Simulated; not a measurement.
# C2HFTe at 3 levels of theory: results, times and hardware

C2HFTe (SMILES C#C[Te]F) has 5 atoms, and is taken here as neutral and with spin multiplicity 1. A run at the CCSD(T)/def2-TZVPP level (157 basis functions) needed 1.8 min, on 1 thread of an Arm Neoverse V1.

Neighbour distances: Te–F 1.94 Å, C–Te 2.02 Å, C–C 1.22 Å, C–H 1.08 Å. Single points, run with an electronic-structure code. Settings: core potential. Hardware for each run: 1 thread of an Arm Neoverse V1.

| Method | Basis | Energy (hartree) | Correlation energy (hartree) | HOMO–LUMO gap (eV) | Dipole (D) | Wall time | Notes |
| --- | --- | --- | --- | --- | --- | --- | --- |
| PBE0 | def2-TZVPD (182 functions) | −444.48764 | – | 3.73 | 2.37 | 8.4 s | also forces |
| CCSD(T) | def2-TZVPP (157 functions) | −443.77044 | −1.02743 | – | – | 1.8 min | 7 frozen orbitals |

No ratio is drawn from the two times, since the runs differ in settings.

Another geometry was used too. Neighbour distances: Te–F 2.00 Å, C–Te 2.03 Å, C–C 1.20 Å, C–H 1.05 Å. Single point, computed with an electronic-structure code. Settings: def2-SVP (73 functions); no search from other starts; core potential. r²SCAN-D4 took 2.3 s on 1 thread of an Arm Neoverse V1. Result: energy −444.44386 hartree.

The CCSD(T)/def2-TZVPP run was launched with `dft run input.yaml --threads 1 --pin off --max-ram 2610MiB --events-out events.jsonl --progress --plain --runs-dir runs`.

Each time is the wall time of a single run on a shared host, where other jobs can slow it. The times of the program are those of a development build of December 2026. Unless noted, its times include a search for a lower state from other starts. The results hold for the settings shown, and need not be converged.
